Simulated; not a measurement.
# How long does CCSD(T) take for Zr2S4?

Zr2S4 has 6 atoms, and is taken here as neutral and with spin multiplicity 1. A run at the CCSD(T)/def2-SVP level (134 basis functions) took 17 s, on 4 threads of an Intel Xeon Platinum 8488C (Sapphire Rapids), building on an earlier run. Every run below took under a minute.

Neighbour distances: Zr–Zr 2.55 Å, Zr–S 2.46 to 2.62 Å, S–S 2.12 Å. Single points, computed with an electronic-structure code. Settings: no search from other starts; core potential; started from an earlier run. Each run used 4 threads of an Intel Xeon Platinum 8488C (Sapphire Rapids).
- PBE-D4 (def2-TZVP, 228 functions; also forces): 3.1 s; energy −1686.56253 hartree, HOMO–LUMO gap 1.72 eV, dipole 1.55 D
- r²SCAN-D4 (def2-TZVP, 228 functions): 5.5 s; energy −1687.13205 hartree, HOMO–LUMO gap 2.08 eV
- CAM-B3LYP-D4 (def2-TZVP, 228 functions): 5.5 s; energy −1687.11049 hartree, HOMO–LUMO gap 5.27 eV
- PBE0-D4 (def2-TZVP, 228 functions): 4.8 s; energy −1686.61899 hartree, HOMO–LUMO gap 3.53 eV
- ωB97M-V (def2-TZVP, 228 functions): 12 s; energy −1686.91991 hartree, HOMO–LUMO gap 6.57 eV
- CCSD(T) (def2-SVP, 134 functions; 20 frozen orbitals): 17 s; energy −1683.96013 hartree, correlation energy −1.10195 hartree

No ratio to PBE-D4/def2-TZVP is drawn for the higher levels, since the runs differ in settings.

The CCSD(T)/def2-SVP run was launched with `dft run in.yaml --threads 4 --pin off --events-out ev --progress --plain --max-ram 4787MiB`.

Each time is the wall time of a single run on a host shared with other jobs, which makes it rough. The times of the program are those of a development build of December 2026. Results belong to these settings; their convergence is not shown here.
